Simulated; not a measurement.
# KSnH2OF at 2 levels of theory: results, times and hardware

KSnH2OF has 6 atoms, and is taken here as neutral and with spin multiplicity 1. A run at the CCSD(T)/def2-TZVP level (157 basis functions) took 88 s, on 2 threads of an Arm Neoverse V1.

Neighbour distances include: K–Sn 3.29 Å, Sn–F 2.09 Å, Sn–O 2.14 Å, K–F 2.43 Å. Single points, run with an electronic-structure code. Settings: core potential. Each run used 2 threads of an Arm Neoverse V1.

| Method | Basis | Energy (hartree) | Correlation energy (hartree) | HOMO–LUMO gap (eV) | Dipole (D) | Wall time | Notes |
| --- | --- | --- | --- | --- | --- | --- | --- |
| PBE0 | def2-TZVPD (190 functions) | −990.36460 | – | 4.76 | 6.18 | 8.1 s | also forces |
| CCSD(T) | def2-TZVP (157 functions) | −989.19522 | −1.02419 | – | – | 88 s | 11 frozen orbitals |

No ratio is drawn from the two times, since the runs differ in settings.

The CCSD(T)/def2-TZVP run was launched with `dft run input.yaml --threads 2 --pin off --max-ram 4350MiB --events-out events.jsonl --progress --plain --runs-dir runs`.

Times are wall-clock times, each measured once on a shared host, where other jobs can slow it. The times of the program are those of a development build of December 2026. Unless noted, its times include a search for a lower state from other starts. Results belong to these settings; their convergence is not shown here.
